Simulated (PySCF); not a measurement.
# CH4GaO: results and run times by method

CH4GaO has 7 atoms, and is taken here with a charge of +1 and with spin multiplicity 1. A run at the CCSD(T)/aug-cc-pVDZ level (118 basis functions) needed 2.3 min in PySCF, on 1 thread of an Arm Neoverse V1.

Neighbour distances: Ga–O 1.79 Å, C–O 1.40 Å, Ga–H 1.60 Å, C–H 1.10 Å. Single points, computed with PySCF 2.14.0. Each run used 1 thread of an Arm Neoverse V1.

| Method | Basis | Energy (hartree) | Correlation energy (hartree) | HOMO–LUMO gap (eV) | Wall time | Notes |
| --- | --- | --- | --- | --- | --- | --- |
| BLYP | aug-cc-pVDZ (118 functions) | −2040.28291 | – | 1.35 | 29 s |  |
| PBE | aug-cc-pVDZ (118 functions) | −2039.81584 | – | 1.39 | 29 s |  |
| TPSS | aug-cc-pVDZ (118 functions) | −2040.25887 | – | 1.60 | 59 s |  |
| r²SCAN | aug-cc-pVDZ (118 functions) | −2040.16164 | – | 1.70 | 58 s |  |
| HF | 3-21G (48 functions) | −2027.96228 | – | 9.86 | 0.90 s |  |
| B3LYP | aug-cc-pVDZ (118 functions) | −2040.29191 | – | 2.99 | 30 s |  |
| BHLYP | aug-cc-pVDZ (118 functions) | −2040.14483 | – | 5.51 | 30 s |  |
| PBE0 | aug-cc-pVDZ (118 functions) | −2039.85406 | – | 3.46 | 28 s |  |
| B2PLYP | aug-cc-pVDZ (118 functions) | −2039.72902 | – | – | 30 s | 11 frozen orbitals |
| CCSD(T) | aug-cc-pVDZ (118 functions) | −2038.44890 | −0.47519 | – | 2.3 min | 11 frozen orbitals |

At the same numerical settings on the same kind of machine, PBE0/aug-cc-pVDZ took about as long as PBE/aug-cc-pVDZ, B2PLYP/aug-cc-pVDZ about as long and CCSD(T)/aug-cc-pVDZ about 4.8 times as long.

The CCSD(T)/aug-cc-pVDZ run was launched with `OMP_NUM_THREADS=1 python calc.py`.

Times are wall-clock times, each measured once on a host shared with other jobs, which makes it rough. The results hold for the settings shown, and need not be converged.
